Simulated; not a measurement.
# Timings for C6H12: HF and B3LYP

C6H12 (SMILES C=C(C)C(C)C) has 18 atoms, and is taken here as neutral and with spin multiplicity 3, which need not be its ground state. A run at the B3LYP/6-31G* level (114 basis functions) needed 25 s, on 1 thread of an Arm Neoverse V2. Every run below took under a minute.

Neighbour distances: C–C 1.33 to 1.53 Å, C–H 1.08 to 1.10 Å. Single points, computed with an electronic-structure code. Settings: unrestricted. Each run used 1 thread of an Arm Neoverse V2.
- HF (3-21G, 78 functions): 2.4 s; energy −232.75025 hartree
- B3LYP (6-31G*, 114 functions): 25 s; energy −235.68636 hartree

No cost ratio is given, since the runs differ in settings.

The B3LYP/6-31G* run was launched with `dft run job.yaml --threads 1 --pin off --max-ram 3480MiB --events-out events.jsonl --progress --plain --runs-dir runs`.

Each time is the wall time of a single run on a shared host, where other jobs can slow it. The program was a development build of December 2026, and later builds may differ in speed. Unless noted, its times include a search for a lower state from other starts. Results belong to these settings; their convergence is not shown here.
